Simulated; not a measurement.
# PHSe: results and run times by method

PHSe has 3 atoms, and is taken here with a charge of +1 and with spin multiplicity 4, which need not be its ground state. A run at the CCSD(T)/def2-QZVPP level (189 basis functions) needed 7.6 min, on 1 thread of an Arm Neoverse V1. Every run below took under ten minutes.

Neighbour distances: P–Se 2.16 Å, P–H 1.43 Å. Single points, run with an electronic-structure code.

| Method | Basis | Energy (hartree) | Correlation energy (hartree) | Wall time | Hardware | Notes |
| --- | --- | --- | --- | --- | --- | --- |
| BLYP | def2-QZVPP (189 functions) | −2743.21951 | – | 13 s | 1 thread, Arm Neoverse V1 | unrestricted |
| PBE | def2-QZVPP (189 functions) | −2742.65738 | – | 12 s | 1 thread, Arm Neoverse V1 | unrestricted |
| B97M-V | def2-QZVPP (189 functions) | −2742.64102 | – | 51 s | 1 thread, Arm Neoverse V1 | unrestricted |
| r²SCAN | def2-QZVPP (189 functions) | −2743.13453 | – | 29 s | 1 thread, Arm Neoverse V1 | unrestricted |
| HF | def2-QZVPP (189 functions) | −2740.89438 | – | 24 s | 1 thread, Arm Neoverse V1 | unrestricted |
| B3LYP | def2-QZVPP (189 functions) | −2743.22518 | – | 11 s | 1 thread, Arm Neoverse V1 | unrestricted |
| PBE0 | def2-QZVPP (189 functions) | −2742.75791 | – | 12 s | 1 thread, Arm Neoverse V1 | unrestricted |
| ωB97M-V | def2-QZVPP (189 functions) | −2743.00726 | – | 61 s | 1 thread, Arm Neoverse V1 | unrestricted |
| B2PLYP | def2-QZVPP (189 functions) | −2742.63468 | – | 18 s | 1 thread, Arm Neoverse V1 | 19 frozen orbitals; unrestricted |
| CCSD(T) | def2-TZVPP (104 functions) | −2741.10317 | −0.27815 | 7.5 s | 1 × NVIDIA H100 + 2 threads, AMD EPYC 7R13 (Zen 3) | 19 frozen orbitals; restricted open-shell |
| CCSD(T) | def2-QZVPP (189 functions) | −2741.17832 | −0.29595 | 7.6 min | 1 thread, Arm Neoverse V1 | 19 frozen orbitals; restricted open-shell |

No ratio to PBE/def2-QZVPP is drawn for the higher levels, because of different hardware or settings or searches for a lower state.

The CCSD(T)/def2-QZVPP run was launched with `dft run in.yaml --threads 1 --pin off --events-out ev --progress --plain --max-ram 2393MiB`.

Times are wall-clock times, each measured once on a host shared with other jobs, which makes it rough. Other jobs may have used the GPU too. The times of the program are those of a development build of December 2026. Unless noted, its times include a search for a lower state from other starts. Results belong to these settings; their convergence is not shown here.
